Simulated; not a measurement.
# What PBE and HSE06 cost for Si48O96Cl

The system is a supercell of composition Si48O96Cl with a charge of −1 per cell. A run at the HSE06 level (145 atoms, 1×1×1 k mesh) finished in 3.0 min, on 8 threads of an Intel Xeon 6975P-C (Granite Rapids), building on an earlier run. Every run below took under five minutes.

Cell: 145 atoms, edges of 11.362, 14.372 and 14.189 Å, angles of 90°, 90° and 108.4°, 15.16 Å³ per atom. Single points with forces, run with an electronic-structure code. Settings: a 1×1×1 k mesh; no spin polarisation. Hardware for each run: 8 threads of an Intel Xeon 6975P-C (Granite Rapids).
- PBE (plane waves to 420 eV with PAW (an earlier set); started from an earlier run): 9.2 s; gap 3.90 eV, largest force 0.021 eV/Å
- r²SCAN (plane waves to 500 eV with PAW (an earlier set)): 22 s; gap 4.47 eV, largest force 0.321 eV/Å
- HSE06 (plane waves to 420 eV with PAW (an earlier set); started from an earlier run; also populations and analysis of states): 3.0 min; gap 5.39 eV, largest force 0.380 eV/Å

No ratio to PBE is drawn for r²SCAN or HSE06, since the runs differ in settings. The gap is 1.49 eV wider with HSE06 than with PBE.

The HSE06 run was launched with `dft run input.yaml --threads 8 --pin off --max-ram 19783MiB --backend cpu --events-out ev --progress --plain --runs-dir out`.

Times are wall-clock times, each measured once on a shared host, where other jobs can slow it. The program was a development build of December 2026, and later builds may differ in speed. Gaps lie between the cell's highest filled and lowest empty level on the k mesh. The results hold for the settings shown, and need not be converged.
